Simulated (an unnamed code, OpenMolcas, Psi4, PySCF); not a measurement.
# How long does CCSD(T) take for BPH6?

BPH6 has 8 atoms, and is taken here with a charge of −1 and with spin multiplicity 2. A run at the CCSD(T)/def2-SVPD level (92 basis functions) needed 52 s in the unnamed code, on 1 thread of an Intel Xeon Platinum 8259CL (Cascade Lake).

Neighbour distances: B–P 1.91 Å, P–H 1.41 Å, B–H 1.21 Å. Single points, run with the unnamed code. Settings: def2-SVPD (92 functions); unrestricted. Hardware for each run: 1 thread of an Intel Xeon Platinum 8259CL (Cascade Lake).

| Method | Energy (hartree) | Correlation energy (hartree) | Wall time | Notes |
| --- | --- | --- | --- | --- |
| PBE | −369.39156 | – | 15 s |  |
| revPBE | −369.53597 | – | 45 s |  |
| r²SCAN | −369.55699 | – | 33 s |  |
| HF | −368.67932 | – | 9.6 s |  |
| B3LYP | −369.63996 | – | 18 s |  |
| PBE0 | −369.43382 | – | 23 s |  |
| ωB97M-V | −369.52966 | – | 2.5 min |  |
| PBE-QIDH | −369.32271 | – | 21 s | 6 frozen orbitals |
| MP2 | −368.95650 | −0.27718 | 8.7 s | 6 frozen orbitals |
| RPA@PBE | −369.19187 | −0.53722 | 27 s | 6 frozen orbitals |
| CCSD(T) | −369.01393 | −0.33460 | 52 s | 6 frozen orbitals |

No ratio to PBE is drawn for the higher levels, because of different settings or searches for a lower state. The highest filled level lies above zero in at least one run, where the extra charge is then held only by the finite basis. MP2 gives 83 % of the correlation energy of CCSD(T).

The geometry is the same as above. Single points, computed with Psi4 1.11. Settings: def2-SVPD (92 functions); unrestricted.

| Method | Energy (hartree) | Correlation energy (hartree) | Hardware | Notes |
| --- | --- | --- | --- | --- |
| PBE | −369.39156 | – | 1 thread, Intel Xeon Platinum 8259CL (Cascade Lake) |  |
| r²SCAN | −369.55700 | – | 1 thread, AMD EPYC 7R43 (Zen 3) | also forces |
| HF | −368.67932 | – | 1 thread, AMD EPYC 7B13 (Zen 3) |  |
| HSE06 | −369.45342 | – | 1 thread, Intel Xeon 6975P-C (Granite Rapids) |  |
| DSD-PBEP86 | −369.21539 | – | 1 thread, AMD EPYC 7B13 (Zen 3) | 6 frozen orbitals; density fitting for correlation |
| MP2 | −368.95650 | −0.27718 | 1 thread, AMD EPYC 7B13 (Zen 3) | 6 frozen orbitals |
| MP3 | −368.99686 | −0.31754 | 1 thread, AMD EPYC 7B13 (Zen 3) | 6 frozen orbitals |
| CCSD | −369.00297 | −0.32364 | 1 thread, AMD EPYC 7B13 (Zen 3) | 6 frozen orbitals |

The highest filled level lies above zero in at least one run, where the extra charge is then held only by the finite basis. MP2 gives 86 % of the correlation energy of CCSD.

The geometry is the same as above. Single points, computed with PySCF 2.14.0. Settings: def2-SVPD (92 functions); unrestricted.

| Method | Energy (hartree) | Correlation energy (hartree) | Hardware | Notes |
| --- | --- | --- | --- | --- |
| PBE | −369.39156 | – | 1 thread, Arm Neoverse V1 |  |
| r²SCAN | −369.55699 | – | 1 thread, Arm Neoverse V2 |  |
| PBE0 | −369.43382 | – | 1 thread, Arm Neoverse V2 |  |
| B2PLYP | −369.42381 | – | 1 thread, Arm Neoverse V2 | 6 frozen orbitals |
| CCSD(T) | −369.01393 | −0.33460 | 1 thread, Arm Neoverse V1 | 6 frozen orbitals |

The highest filled level lies above zero in at least one run, where the extra charge is then held only by the finite basis.

The geometry is the same as above. Single points, run with OpenMolcas 26.06. Settings: def2-SVPD (92 functions). Each run used 1 thread of an Arm Neoverse V1.

| Method | Energy (hartree) | Notes |
| --- | --- | --- |
| PBE | −369.39156 | unrestricted |
| r²SCAN | −369.55700 | unrestricted |
| HF | −368.67932 | unrestricted |
| PBE0 | −369.43382 | unrestricted |
| CCSD(T) | −369.01392 | 6 frozen orbitals; restricted open-shell |

The highest filled level lies above zero in at least one run, where the extra charge is then held only by the finite basis.

The CCSD(T) (unnamed code) run was launched with `dft run job.yaml --threads 1 --pin off --max-ram 3480MiB --events-out events.jsonl --progress --plain --runs-dir runs`.

Each time is the wall time of a single run on a host shared with other jobs, which makes it rough. The times of the unnamed code are those of a development build of December 2026. Unless noted, its times include a search for a lower state from other starts. Results belong to these settings; their convergence is not shown here.
